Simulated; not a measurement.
# CH2AlF2 at 6 levels of theory: results, times and hardware

CH2AlF2 has 6 atoms, and is taken here with a charge of −1 and with spin multiplicity 1. A run at the CCSD(T)/def2-TZVPPD level (199 basis functions) needed 88 s, on 2 threads of an Arm Neoverse V1.

Neighbour distances: Al–C 1.82 Å, C–F 1.34 Å, Al–H 1.62 Å, F–H 1.02 Å. No bond of normal length joins CHAlF and HF, which come within 1.70 Å. Single points, run with an electronic-structure code. Settings: def2-TZVPPD (199 functions). Each run used 2 threads of an Arm Neoverse V1.

| Method | Energy (hartree) | Correlation energy (hartree) | HOMO–LUMO gap (eV) | Wall time | Notes |
| --- | --- | --- | --- | --- | --- |
| PBE-D4 | −481.10099 | – | – | 2.4 s |  |
| r²SCAN-D4 | −481.32825 | – | – | 4.7 s |  |
| B3LYP-D4 | −481.49383 | – | – | 3.6 s |  |
| PBE0-D4 | −481.10401 | – | 2.90 | 3.2 s |  |
| ωB97M-V | −481.36500 | – | – | 11 s |  |
| CCSD(T) | −480.64500 | −0.84697 | – | 88 s | 8 frozen orbitals |

On like hardware and at like settings, r²SCAN-D4 took about 2.0 times as long as PBE-D4, ωB97M-V about 4.6 times and CCSD(T) about 36 times. The T1 diagnostic reaches 0.051, so coupled cluster is less dependable here than usual.

The CCSD(T) run was launched with `dft run in.yaml --threads 2 --pin off --events-out ev --progress --plain --max-ram 4352MiB`.

Times are wall-clock times, each measured once on a shared host, where other jobs can slow it. The program was a development build of December 2026, and later builds may differ in speed. Unless noted, its times include a search for a lower state from other starts. The results hold for the settings shown, and need not be converged.
